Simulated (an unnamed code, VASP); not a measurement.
# Sr2PtSb2 at 2 levels of theory: results, times and hardware

The system is a crystal of composition Sr2PtSb2. A relaxation of cell and atoms at the r²SCAN+rVV10 level (5 atoms, 6×6×6 k mesh) finished in 3.1 min in the unnamed code, on 2 threads of an Intel Xeon at 2.5 GHz (Skylake/Cascade Lake).

Starting cell: 5 atoms, space group R-3m, edges of 10.398 Å, angles of 23.7°, 31.99 Å³ per atom. Relaxation of cell and atoms, computed with the unnamed code. Settings: plane waves to 500 eV with PAW; a 6×6×6 k mesh; no spin polarisation. r²SCAN+rVV10 took 3.1 min on 2 threads of an Intel Xeon at 2.5 GHz (Skylake/Cascade Lake). Result: relaxed volume 32.39 Å³/atom, no gap.

The cell is the same as at the start above. Single point with forces and stress, run with VASP 6.6.1. Settings: plane waves to 520 eV with PAW (Pt, Sb, Sr_sv); a 6×6×6 k mesh; no spin polarisation; PBEsol, with 1 MPI rank on an Intel Xeon. Result: no gap, pressure 0.2 GPa, largest force 0.030 eV/Å.

The r²SCAN+rVV10 run was launched with `dft run input.yaml --threads 2 --pin off --max-ram 2211MiB --backend cpu --events-out ev --progress --plain --runs-dir out`.

Times are wall-clock times, each measured once on a host shared with other jobs, which makes it rough. The unnamed code was a development build of December 2026, and later builds may differ in speed. Results belong to these settings; their convergence is not shown here.
